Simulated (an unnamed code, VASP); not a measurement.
# Timings for Ba2H3I: PBE, HSE06 and more

The system is a crystal of composition Ba2H3I. A run at the HSE06 level (6 atoms, 6×6×2 k mesh) finished in 84 s in the unnamed code, on 4 threads of an Arm Neoverse V1.

Cell: 6 atoms, space group P-3m1, edges of 4.510, 4.510 and 8.100 Å, angles of 90°, 90° and 120°, 23.78 Å³ per atom. Single points with forces and stress, run with the unnamed code. Settings: no spin polarisation.

| Method | Basis | k mesh | Gap (eV) | Pressure (GPa) | Largest force (eV/Å) | Wall time | Hardware | Notes |
| --- | --- | --- | --- | --- | --- | --- | --- | --- |
| PBE | PAW, 420 eV | 6×6×4 | 2.33 | 0.1 | 0.025 | 3.9 s | 4 threads, Arm Neoverse V1 | also bands on a path |
| r²SCAN | PAW, 500 eV | 6×6×2 | 2.75 | 0.0 | 0.001 | 2.5 s | 4 threads, Arm Neoverse V2 |  |
| HSE06 | PAW, 420 eV | 6×6×2 | 3.15 | −0.1 | 0.016 | 84 s | 4 threads, Arm Neoverse V1 | also bands on a path and fields on a grid |
| PBE0 | PAW, 420 eV | 6×6×2 | 3.82 | −0.1 | 0.012 | 86 s | 4 threads, Arm Neoverse V1 | also bands on a path and fields on a grid |

No ratio to PBE is drawn for r²SCAN, HSE06 or PBE0, since the runs differ in hardware or settings.

Starting cell: 6 atoms, space group P-3m1, edges of 4.430, 4.430 and 7.922 Å, angles of 90°, 90° and 60°, 22.44 Å³ per atom. Relaxation of cell and atoms, run with VASP 6.6.1. Settings: plane waves to 550 eV with PAW (Ba_sv, H, I); a 6×6×4 k mesh; no spin polarisation; r²SCAN+rVV10. Result: relaxed volume 23.66 Å³/atom, gap 2.58 eV.

r²SCAN+rVV10 includes a first relaxation with PBE.

The HSE06 run was launched with `dft run input.yaml --threads 4 --pin off --max-ram 5529MiB --backend cpu --events-out ev --progress --plain --runs-dir out`.

Each time is the wall time of a single run on a host shared with other jobs, which makes it rough. The times of the unnamed code are those of a development build of December 2026. Gaps are read on the k mesh, which can miss the band edges. The results hold for the settings shown, and need not be converged.
